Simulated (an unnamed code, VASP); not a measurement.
# What r²SCAN cost for K2CO3

The system is a crystal of composition K2CO3. A relaxation of cell and atoms at the r²SCAN+rVV10 level (6 atoms, 8×8×4 k mesh) finished in 28 min in VASP, with 1 MPI rank on an Intel Xeon.

Starting cell: 6 atoms, space group P-4m2, edges of 2.891, 2.891 and 9.132 Å, angles of 90°, 12.72 Å³ per atom. Relaxation of cell and atoms, run with VASP 6.6.1. Settings: plane waves to 660 eV with PAW (C, K_sv, O); an 8×8×4 k mesh; no spin polarisation. r²SCAN+rVV10 took 28 min with 1 MPI rank on an Intel Xeon. Result: relaxed volume 12.94 Å³/atom, no gap.

The time of r²SCAN+rVV10 includes a first relaxation with PBE, which took 6.8 min.

Starting cell: 6 atoms, space group P-4m2, edges of 3.479, 3.479 and 7.631 Å, angles of 90°, 15.39 Å³ per atom. Relaxation of cell and atoms, run with the unnamed code. Settings: plane waves to 420 eV with PAW; a 6×6×4 k mesh; no spin polarisation; PBEsol. Result: relaxed volume 12.72 Å³/atom, no gap.

Each step of the r²SCAN+rVV10 run was launched with `mpirun -np 1 vasp_std > vasp.out`.

Each time is the wall time of a single run on a host shared with other jobs, which makes it rough. The results hold for the settings shown, and need not be converged.
